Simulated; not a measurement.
Zn3H6O6: results and run times by method

Zn3H6O6 has 15 atoms, and is taken here as neutral and with spin multiplicity 3, which need not be its ground state. A run at the PBE0-D4/def2-TZVP level (366 basis functions) finished in 20 s, on one NVIDIA H100 GPU and 2 threads of an AMD EPYC 7R13 (Zen 3). Every run below took under a minute.

Neighbour distances: Zn–Zn 2.92 Å, Zn–O 1.79 to 1.95 Å, O–H 0.96 to 0.97 Å. Single points, computed with an electronic-structure code. Settings: def2-TZVP (366 functions); unrestricted; no search from other starts. Each run used one NVIDIA H100 GPU and 2 threads of an AMD EPYC 7R13 (Zen 3).

Method   Energy (hartree)  Wall time  Notes
PBE-D4   −5792.13549       8.5 s      started from an earlier run
PBE0-D4  −5792.15468       20 s

No ratio is drawn from the two times, since the runs differ in settings.

The PBE0-D4 run was launched with:
    dft run in.yaml --threads 2 --pin off --events-out ev --progress --plain --max-ram 32768MiB --backend cuda --devices 0, --max-vram 18GiB

Each time is the wall time of a single run on a shared host, where other jobs can slow it. Other jobs may have used the GPU too. The program was a development build of December 2026, and later builds may differ in speed. Results belong to these settings; their convergence is not shown here.
